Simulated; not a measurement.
# BeBH: results and run times by method

BeBH has 3 atoms, and is taken here as neutral and with spin multiplicity 3, which need not be its ground state. A run at the CCSD(T)/def2-QZVPP level (123 basis functions) needed 6.5 s, on 4 threads of an Arm Neoverse N1. Every run below took under a minute.

Neighbour distances: Be–B 1.81 Å, B–H 1.19 Å. The geometry need not be a minimum. Single points, run with an electronic-structure code.

| Method | Basis | Energy (hartree) | Correlation energy (hartree) | Wall time | Hardware | Notes |
| --- | --- | --- | --- | --- | --- | --- |
| PBE | cc-pVDZ (33 functions) | −39.93283 | – | 2.6 s | 1 thread, Arm Neoverse V2 | unrestricted |
| r²SCAN | cc-pVDZ (33 functions) | −39.98684 | – | 4.4 s | 1 thread, Arm Neoverse V2 | unrestricted |
| HF | cc-pVDZ (33 functions) | −39.76674 | – | 0.21 s | 1 thread, Arm Neoverse V2 | unrestricted |
| B3LYP | cc-pVDZ (33 functions) | −40.02617 | – | 2.0 s | 1 thread, Arm Neoverse V2 | unrestricted |
| PBE0 | cc-pVDZ (33 functions) | −39.94999 | – | 1.7 s | 1 thread, Arm Neoverse V2 | unrestricted |
| ωB97M-V | cc-pVDZ (33 functions) | −39.98099 | – | 4.2 s | 1 thread, Arm Neoverse V2 | unrestricted |
| B2PLYP | cc-pVDZ (33 functions) | −39.96142 | – | 1.7 s | 1 thread, Arm Neoverse V2 | 2 frozen orbitals; unrestricted |
| MP2 | cc-pVDZ (33 functions) | −39.84406 | −0.07732 | 0.15 s | 1 thread, AMD EPYC 9B45 (Zen 5) | no frozen orbitals; unrestricted; also forces |
| RPA@PBE | cc-pVDZ (33 functions) | −39.94872 | −0.19425 | 4.3 s | 1 thread, Arm Neoverse V2 | 2 frozen orbitals; unrestricted |
| MRCISD+Q(4,4) | cc-pVDZ (33 functions) | −39.86930 | – | 0.90 s | 1 thread, Arm Neoverse V2 | frozen core; restricted open-shell |
| CCSD(T) | cc-pVDZ (33 functions) | −39.86825 | −0.10151 | 0.75 s | 1 thread, Arm Neoverse V2 | 2 frozen orbitals; unrestricted |
| CCSD(T) | def2-QZVPP (123 functions) | −39.89842 | −0.12299 | 6.5 s | 4 threads, Arm Neoverse N1 | 2 frozen orbitals; unrestricted |
| CCSDT | cc-pVDZ (33 functions) | −39.87150 | −0.10749 | 4.4 s | 1 thread, Arm Neoverse V1 | no frozen orbitals; restricted open-shell |
| CCSDT(Q) | cc-pVDZ (33 functions) | −39.86918 | −0.10244 | 3.3 s | 1 thread, Arm Neoverse V2 | 2 frozen orbitals; unrestricted |
| CCSDTQ | 6-31G (20 functions) | −39.81553 | −0.06541 | 8.5 s | 1 thread, Intel Xeon at 2.6 GHz | 2 frozen orbitals; unrestricted |
| full CI | cc-pVDZ (33 functions) | −39.86920 | – | 42 s | 1 thread, Arm Neoverse V2 | 2 frozen orbitals; restricted open-shell |

No ratio to PBE/cc-pVDZ is drawn for the higher levels, because of different hardware or settings or searches for a lower state. CCSDT(Q)/cc-pVDZ lies 0.93 millihartree below CCSD(T)/cc-pVDZ.

The CCSD(T)/def2-QZVPP run was launched with `dft run in.yaml --threads 4 --pin off --events-out ev --progress --plain --max-ram 9574MiB`.

Times are wall-clock times, each measured once on a shared host, where other jobs can slow it. The times of the program are those of a development build of December 2026. Unless noted, its times include a search for a lower state from other starts. The results hold for the settings shown, and need not be converged.
